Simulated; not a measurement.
# What PBE and HSE06 cost for Zn27S26

The system is a supercell of composition Zn27S26 with a charge of +2 per cell. A run at the HSE06 level (53 atoms, 1×1×1 shifted k mesh) took 18 s, on one NVIDIA H100 GPU and 2 threads of an AMD EPYC 7R13 (Zen 3).

Cell: 53 atoms, edges of 11.548 Å, angles of 60°, 20.54 Å³ per atom. Single points with forces, computed with an electronic-structure code. Settings: no spin polarisation. Each one ran with one NVIDIA H100 GPU and 2 threads of an AMD EPYC 7R13 (Zen 3).

| Method | Basis | k mesh | Gap (eV) | Largest force (eV/Å) | Wall time |
| --- | --- | --- | --- | --- | --- |
| PBE | PAW (an earlier set), 420 eV | 2×2×2 shifted | 2.37 | 0.065 | 3.1 s |
| r²SCAN | PAW (an earlier set), 500 eV | 1×1×1 shifted | 2.71 | 0.073 | 4.1 s |
| HSE06 | PAW (an earlier set), 420 eV | 1×1×1 shifted | 3.49 | 0.049 | 18 s |

No ratio to PBE is drawn for r²SCAN or HSE06, since the runs differ in settings.

Each time is the wall time of a single run on a host shared with other jobs, which makes it rough. Other jobs may have used the GPU too. The times of the program are those of a development build of December 2026. Gaps lie between the cell's highest filled and lowest empty level on the k mesh. Results belong to these settings; their convergence is not shown here.
